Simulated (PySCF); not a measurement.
# The cost of calculations on C4H10O2Si

C4H10O2Si (SMILES C[SiH]1OCCCO1) has 17 atoms, and is taken here as neutral and with spin multiplicity 1. A run at the B3LYP/def2-TZVP level (283 basis functions) took 59 s in PySCF, on 1 thread of an Intel Xeon at 2.5 GHz. Every run below took under five minutes.

Neighbour distances include: Si–O 1.67 Å, Si–C 1.86 Å, C–O 1.41 Å, C–C 1.52 Å. Single points, run with PySCF 2.14.0 (with in-house routines). Settings: density fitting. Hardware for each run: 1 thread of an Intel Xeon at 2.5 GHz.
- OLYP (6-31+G*, 150 functions): 51 s; energy −598.31841 hartree, HOMO–LUMO gap 5.43 eV, dipole 1.82 D
- B3LYP (def2-TZVP, 283 functions; continuum solvent, chloroform): 59 s; energy −598.63919 hartree, HOMO–LUMO gap 8.33 eV, dipole 2.27 D

No ratio is drawn from the two times, since the runs differ in settings.

Times are wall-clock times, each measured once on a shared host, where other jobs can slow it. The results hold for the settings shown, and need not be converged.
